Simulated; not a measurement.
# What PBE and CCSD(T) cost for WO3F

WO3F has 5 atoms, and is taken here with a charge of −1 and with spin multiplicity 1. A run at the CCSD(T)/def2-TZVPD level (203 basis functions) took 49 s, on 4 threads of an Arm Neoverse V2, building on an earlier run.

Neighbour distances: W–F 1.92 Å, W–O 1.76 Å. Single points, run with an electronic-structure code. Settings: def2-TZVPD (203 functions); no search from other starts; core potential; started from an earlier run. Each run used 4 threads of an Arm Neoverse V2.

| Method | Energy (hartree) | Correlation energy (hartree) | HOMO–LUMO gap (eV) | Wall time | Notes |
| --- | --- | --- | --- | --- | --- |
| BLYP-D4 | −393.07881 | – | 4.72 | 2.1 s |  |
| PBE-D4 | −392.82798 | – | 4.81 | 1.9 s |  |
| B97M-V | −392.97457 | – | 5.27 | 7.5 s |  |
| r²SCAN-D4 | −392.98326 | – | 5.52 | 4.0 s | also forces |
| HF | −390.79301 | – | 12.08 | 1.2 s |  |
| B3LYP-D4 | −393.10868 | – | 6.44 | 2.6 s |  |
| HSE06-D4 | −392.71500 | – | 6.23 | 2.4 s |  |
| PBE0-D4 | −392.72905 | – | 6.93 | 2.4 s |  |
| RPA@PBE | −392.71852 | −2.02252 | – | 5.5 s | 4 frozen orbitals |
| CCSD(T) | −392.23510 | −1.44208 | – | 49 s | 4 frozen orbitals |

No ratio to PBE-D4 is drawn for the higher levels, because of different settings or a start from an earlier run.

The CCSD(T) run was launched with `dft run in.yaml --threads 4 --pin off --events-out ev --progress --plain --max-ram 3916MiB`.

Times are wall-clock times, each measured once on a shared host, where other jobs can slow it. The times of the program are those of a development build of December 2026. Results belong to these settings; their convergence is not shown here.
